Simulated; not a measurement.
What LDA and CCSD(T) cost for C2H7BClGa

C2H7BClGa has 12 atoms, and is taken here as neutral and with spin multiplicity 1. A run at the CCSD(T)/def2-TZVPP level (281 basis functions) took 5.9 min, on 4 threads of an Arm Neoverse V2. Every run below took under ten minutes.

Neighbour distances include: Ga–Cl 2.80 Å, Ga–C 2.02 Å, Ga–B 2.07 Å, C–Cl 1.83 Å. Single points, computed with an electronic-structure code. Each one ran with 4 threads of an Arm Neoverse V2.

Method     Basis                       Energy (hartree)  Correlation energy (hartree)  HOMO–LUMO gap (eV)  Dipole (D)  Wall time  Notes
LDA        def2-TZVPP (281 functions)  −2484.75090       –                             2.76                –           1.8 s
revPBE-D4  def2-TZVPP (281 functions)  −2490.09931       –                             3.00                –           2.9 s
B97M-V     def2-TZVPP (281 functions)  −2489.85453       –                             3.46                –           13 s
r²SCAN-D4  def2-TZVPP (281 functions)  −2490.22014       –                             3.51                2.19        7.0 s      also forces
BHLYP-D4   def2-TZVPP (281 functions)  −2490.25030       –                             7.12                –           4.9 s
HSE06-D4   def2-TZVPP (281 functions)  −2489.77852       –                             4.26                –           5.5 s
PBE0-D4    def2-TZVPP (281 functions)  −2489.79468       –                             5.04                –           4.8 s
PBE-QIDH   def2-TZVPP (281 functions)  −2489.35106       –                             –                   –           9.0 s      17 frozen orbitals
MP2        def2-QZVPP (540 functions)  −2488.46816       −1.16702                      –                   –           38 s       17 frozen orbitals
RPA@PBE    def2-TZVPP (281 functions)  −2488.63761       −1.46685                      –                   –           8.0 s      17 frozen orbitals
CCSD(T)    def2-TZVPP (281 functions)  −2488.20580       −0.96220                      –                   –           5.9 min    17 frozen orbitals

On like hardware and at like settings, PBE-QIDH/def2-TZVPP took about 5.0 times as long as LDA/def2-TZVPP, RPA@PBE/def2-TZVPP about 4.5 times and CCSD(T)/def2-TZVPP about 200 times. No ratio to LDA/def2-TZVPP is drawn for r²SCAN-D4/def2-TZVPP or MP2/def2-QZVPP, since the runs differ in settings.

The CCSD(T)/def2-TZVPP run was launched with:
    dft run in.yaml --threads 4 --pin off --events-out ev --progress --plain --max-ram 10444MiB

Each time is the wall time of a single run on a host shared with other jobs, which makes it rough. The program was a development build of December 2026, and later builds may differ in speed. Unless noted, its times include a search for a lower state from other starts. Results belong to these settings; their convergence is not shown here.
